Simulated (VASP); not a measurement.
AcSe: results and run times by method

The system is a crystal of composition AcSe. A run at the r²SCAN level (4 atoms, 8×8×4 k mesh) took 24 min in VASP, with 1 MPI rank on an AMD EPYC (Zen 5).

Cell: 4 atoms, space group P4_2/mmc, edges of 4.663, 4.663 and 7.963 Å, angles of 90°, 43.29 Å³ per atom. Single points with forces and stress, run with VASP 6.6.1. Settings: an 8×8×4 k mesh; no spin polarisation. Hardware for each run: 1 MPI rank on an AMD EPYC (Zen 5).

Method  Basis                 Gap (eV)  Pressure (GPa)  Wall time  Notes
PBE     PAW (Ac, Se), 500 eV  none      0.0             2.1 min
PBEsol  PAW (Ac, Se), 500 eV  none      −1.6            2.0 min
r²SCAN  PAW (Ac, Se), 800 eV  none      0.0             24 min     also fields on a grid

No ratio to PBE is drawn for r²SCAN, since the runs differ in settings. The time of r²SCAN includes a first step with PBE, which took 5.5 min.

Each step of the r²SCAN run was launched with:
    mpirun -np 1 vasp_std > vasp.out

Times are wall-clock times, each measured once on a shared host, where other jobs can slow it. The results hold for the settings shown, and need not be converged.
